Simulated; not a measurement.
# How long does HSE06 take for Hf33O63?

The system is a supercell of composition Hf33O63. A run at the HSE06 level (96 atoms, 1×1×1 shifted k mesh) took 86 s, on one NVIDIA GB300 GPU and 8 threads of an Arm Neoverse V2. Every run below took under five minutes.

Cell: 96 atoms, edges of 10.192, 10.353 and 10.541 Å, angles of 90°, 99.6° and 90°, 11.42 Å³ per atom. Single points with forces, populations and analysis of states, computed with an electronic-structure code. Settings: a 1×1×1 shifted k mesh; no spin polarisation; symmetry off.
- PBE (plane waves to 420 eV with PAW): 23 s on one NVIDIA H100 GPU and 4 threads of an AMD EPYC 7R13 (Zen 3); gap 1.05 eV, largest force 0.257 eV/Å
- r²SCAN (plane waves to 500 eV with PAW): 27 s on one NVIDIA H100 GPU and 4 threads of an AMD EPYC 7R13 (Zen 3); gap 1.19 eV, largest force 0.433 eV/Å
- HSE06 (plane waves to 420 eV with PAW): 86 s on one NVIDIA GB300 GPU and 8 threads of an Arm Neoverse V2; gap 1.66 eV, largest force 0.525 eV/Å

No ratio to PBE is drawn for r²SCAN or HSE06, since the runs differ in hardware or settings. The gap is 0.61 eV wider with HSE06 than with PBE.

The HSE06 run was launched with `dft run in.yaml --threads 8 --pin off --max-ram 118750MiB --runs-dir r --events-out ev --progress --plain --backend cuda --devices 0,`.

Times are wall-clock times, each measured once on a shared host, where other jobs can slow it. Other jobs may have used the GPU too. The times of the program are those of a development build of December 2026. Gaps lie between the cell's highest filled and lowest empty level on the k mesh. The results hold for the settings shown, and need not be converged.
